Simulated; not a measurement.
# The cost of calculations on BH6O2Cl

BH6O2Cl has 10 atoms, and is taken here as neutral and with spin multiplicity 1. A run at the CCSD(T)/def2-TZVPP level (219 basis functions) needed 77 s, on 4 threads of an Arm Neoverse V1. Every run below took under five minutes.

Neighbour distances: B–O 1.36 Å, Cl–H 1.32 Å, O–H 0.96 to 0.97 Å, B–H 1.19 to 1.20 Å. No bond of normal length joins BH3O, HCl and H2O, which come within 1.69 Å. The geometry need not be a minimum. Single points, computed with an electronic-structure code. Each one ran with 4 threads of an Arm Neoverse V1.

| Method | Basis | Energy (hartree) | Correlation energy (hartree) | HOMO–LUMO gap (eV) | Wall time | Notes |
| --- | --- | --- | --- | --- | --- | --- |
| BLYP-D4 | def2-TZVPP (219 functions) | −639.21073 | – | – | 1.5 s |  |
| PBE-D4 | def2-TZVPP (219 functions) | −638.85197 | – | – | 1.4 s |  |
| B97M-V | def2-TZVPP (219 functions) | −639.08892 | – | – | 6.5 s |  |
| r²SCAN-D4 | def2-TZVPP (219 functions) | −639.12279 | – | – | 2.9 s |  |
| HF | STO-3G (30 functions) | −630.11067 | – | – | 0.10 s |  |
| B3LYP-D4 | def2-TZVPP (219 functions) | −639.28762 | – | – | 1.8 s |  |
| PBE0-D4 | def2-TZVPP (219 functions) | −638.89741 | – | 8.27 | 1.9 s |  |
| ωB97M-V | def2-TZVPP (219 functions) | −639.15006 | – | – | 5.5 s |  |
| B2PLYP | def2-TZVPP (219 functions) | −638.99231 | – | – | 3.3 s | 8 frozen orbitals |
| MP2 | def2-QZVPP (421 functions) | −638.45873 | −0.89644 | – | 13 s | 8 frozen orbitals |
| RPA@PBE | def2-TZVPP (219 functions) | −638.83559 | −1.34071 | – | 3.5 s | 8 frozen orbitals |
| CCSD(T) | def2-TZVPP (219 functions) | −638.43781 | −0.89715 | – | 77 s | 8 frozen orbitals |

At the same numerical settings on the same kind of machine, B2PLYP/def2-TZVPP took about 2.5 times as long as PBE-D4/def2-TZVPP, RPA@PBE/def2-TZVPP about 2.6 times and CCSD(T)/def2-TZVPP about 57 times. No ratio to PBE-D4/def2-TZVPP is drawn for MP2/def2-QZVPP, since the runs differ in settings.

The CCSD(T)/def2-TZVPP run was launched with `dft run in.yaml --threads 4 --pin off --events-out ev --progress --plain --max-ram 9574MiB`.

Times are wall-clock times, each measured once on a host shared with other jobs, which makes it rough. The program was a development build of December 2026, and later builds may differ in speed. Unless noted, its times include a search for a lower state from other starts. Results belong to these settings; their convergence is not shown here.
